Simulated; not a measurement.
# K2I: results and run times by method

K2I has 3 atoms, and is taken here with a charge of +1 and with spin multiplicity 1. A run at the CCSD(T)/def2-TZVPP level (116 basis functions) took 2.8 s, on 4 threads of an Arm Neoverse V2, building on an earlier run. Every run below took under ten seconds.

Neighbour distances: K–I 3.22 Å. Single points, run with an electronic-structure code. Settings: no search from other starts; core potential; started from an earlier run. Each one ran with 4 threads of an Arm Neoverse V2.

| Method | Basis | Energy (hartree) | Correlation energy (hartree) | HOMO–LUMO gap (eV) | Wall time | Notes |
| --- | --- | --- | --- | --- | --- | --- |
| PBE-D4 | def2-TZVP (116 functions) | −1497.06892 | – | 3.73 | 1.1 s |  |
| r²SCAN-D4 | def2-TZVP (116 functions) | −1497.56984 | – | 4.81 | 2.2 s |  |
| HF | def2-TZVP (116 functions) | −1494.97182 | – | 9.14 | 0.80 s |  |
| B3LYP-D4 | def2-TZVP (116 functions) | −1497.64734 | – | 4.79 | 1.6 s |  |
| BHLYP-D4 | def2-TZVP (116 functions) | −1497.50412 | – | 6.54 | 1.6 s |  |
| r²SCANh-D4 | def2-TZVP (116 functions) | −1497.56179 | – | 5.31 | 2.7 s |  |
| MP2 | def2-TZVP (116 functions) | −1495.78363 | −0.81179 | – | 0.80 s | 14 frozen orbitals |
| RPA@PBE | def2-TZVP (116 functions) | −1496.05005 | −1.09441 | – | 2.2 s | 14 frozen orbitals |
| CCSD(T) | def2-TZVPP (116 functions) | −1495.79078 | −0.81893 | – | 2.8 s | 14 frozen orbitals |

No ratio to PBE-D4/def2-TZVP is drawn for the higher levels, because of different settings or a start from an earlier run.

The CCSD(T)/def2-TZVPP run was launched with `dft run in.yaml --threads 4 --pin off --events-out ev --progress --plain --max-ram 3916MiB`.

Each time is the wall time of a single run on a shared host, where other jobs can slow it. The times of the program are those of a development build of December 2026. The results hold for the settings shown, and need not be converged.
